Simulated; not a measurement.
# LiBSiH3S: results and run times by method

LiBSiH3S has 7 atoms, and is taken here with a charge of −1 and with spin multiplicity 1. A run at the CCSD(T)/def2-TZVPPD level (209 basis functions) finished in 65 s, on 2 threads of an Arm Neoverse V2. Every run below took under five minutes.

Neighbour distances include: Li–S 2.28 Å, B–Si 1.86 Å, Li–B 2.24 Å, S–H 1.34 Å. Single points, computed with an electronic-structure code. Settings: def2-TZVPPD (209 functions). Each one ran with 2 threads of an Arm Neoverse V2.

| Method | Energy (hartree) | Correlation energy (hartree) | HOMO–LUMO gap (eV) | Wall time | Notes |
| --- | --- | --- | --- | --- | --- |
| PBE-D4 | −721.52010 | – | – | 2.9 s |  |
| r²SCAN-D4 | −721.82141 | – | – | 6.5 s |  |
| B3LYP-D4 | −721.96354 | – | – | 4.1 s |  |
| PBE0-D4 | −721.58574 | – | 3.90 | 3.9 s |  |
| ωB97M-V | −721.83261 | – | – | 14 s |  |
| CCSD(T) | −720.89497 | −0.54553 | – | 65 s | 11 frozen orbitals |

At the same numerical settings on the same kind of machine, r²SCAN-D4 took about 2.2 times as long as PBE-D4, ωB97M-V about 4.6 times and CCSD(T) about 22 times.

The CCSD(T) run was launched with `dft run in.yaml --threads 2 --pin off --events-out ev --progress --plain --max-ram 4352MiB`.

Times are wall-clock times, each measured once on a shared host, where other jobs can slow it. The times of the program are those of a development build of December 2026. Unless noted, its times include a search for a lower state from other starts. Results belong to these settings; their convergence is not shown here.
